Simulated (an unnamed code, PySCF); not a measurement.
# C6H11O at 4 levels of theory: results, times and hardware

C6H11O (SMILES CC(C)(C)CC#[O+]) has 18 atoms, and is taken here with a charge of +1 and with spin multiplicity 1. A run at the CCSD(T)/def2-SVP level (153 basis functions) took 37 s in the unnamed code, on 4 threads of an Arm Neoverse V1.

Neighbour distances: C–O 1.12 Å, C–C 1.42 to 1.61 Å, C–H 1.10 to 1.11 Å. Single points, computed with the unnamed code. Each run used 4 threads of an Arm Neoverse V1.

| Method | Basis | Energy (hartree) | Correlation energy (hartree) | Wall time | Notes |
| --- | --- | --- | --- | --- | --- |
| MP2 | def2-TZVPP (371 functions) | −309.56814 | −1.23480 | 10 s | 7 frozen orbitals |
| CCSD(T) | def2-SVP (153 functions) | −309.10350 | −1.11993 | 37 s | 7 frozen orbitals |

No cost ratio is given, since the runs differ in settings.

Another geometry was used too. Neighbour distances: C–O 1.12 Å, C–C 1.37 to 1.62 Å, C–H 1.09 to 1.10 Å. TDDFT calculation with polarisability and fields on a grid, run with PySCF 2.14.0 (with in-house routines). Settings: def2-SVPD (231 functions); density fitting; PBE0 (6 singlets and 2 triplets). Result: lowest singlet excitation 5.57 eV, HOMO–LUMO gap 6.84 eV.

Neighbour distances: C–O 1.12 Å, C–C 1.37 to 1.62 Å, C–H 1.09 to 1.10 Å. Single point, run with the unnamed code. Settings: def2-SVP (153 functions); no search from other starts. r²SCAN-D4 took 2.0 s on 4 threads of an Arm Neoverse V1. Result: energy −309.78384 hartree.

The CCSD(T)/def2-SVP run was launched with `dft run input.yaml --threads 4 --pin off --max-ram 7830MiB --events-out events.jsonl --progress --plain --runs-dir runs`.

Each time is the wall time of a single run on a shared host, where other jobs can slow it. The unnamed code was a development build of December 2026, and later builds may differ in speed. Unless noted, its times include a search for a lower state from other starts. The results hold for the settings shown, and need not be converged.
